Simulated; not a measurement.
# How long does PBE0 take for Hf2Te3?

Hf2Te3 has 5 atoms, and is taken here with a charge of −1 and with spin multiplicity 2. A run at the PBE0-D4/def2-TZVPD level (263 basis functions) finished in 2.9 min, on 4 threads of an Arm Neoverse V1.

Neighbour distances: Hf–Hf 2.64 Å, Hf–Te 2.77 Å. Single points, computed with an electronic-structure code. Settings: def2-TZVPD (263 functions); unrestricted; no search from other starts; core potential. Each one ran with 4 threads of an Arm Neoverse V1.

| Method | Energy (hartree) | Wall time | Notes |
| --- | --- | --- | --- |
| PBE-D4 | −900.40003 | 43 s | started from an earlier run |
| r²SCAN-D4 | −900.72142 | 2.5 min | started from an earlier run |
| PBE0-D4 | −900.37385 | 2.9 min |  |

No ratio to PBE-D4 is drawn for r²SCAN-D4 or PBE0-D4, because of different settings or a start from an earlier run. The highest filled level lies above zero in at least one run, where the extra charge is then held only by the finite basis. ⟨S²⟩ of the unrestricted determinant reaches 0.95, against 0.75 for a pure spin state.

The PBE0-D4 run was launched with `dft run in.yaml --threads 4 --pin off --events-out ev --progress --plain --max-ram 4787MiB`.

Times are wall-clock times, each measured once on a host shared with other jobs, which makes it rough. The program was a development build of December 2026, and later builds may differ in speed. Results belong to these settings; their convergence is not shown here.
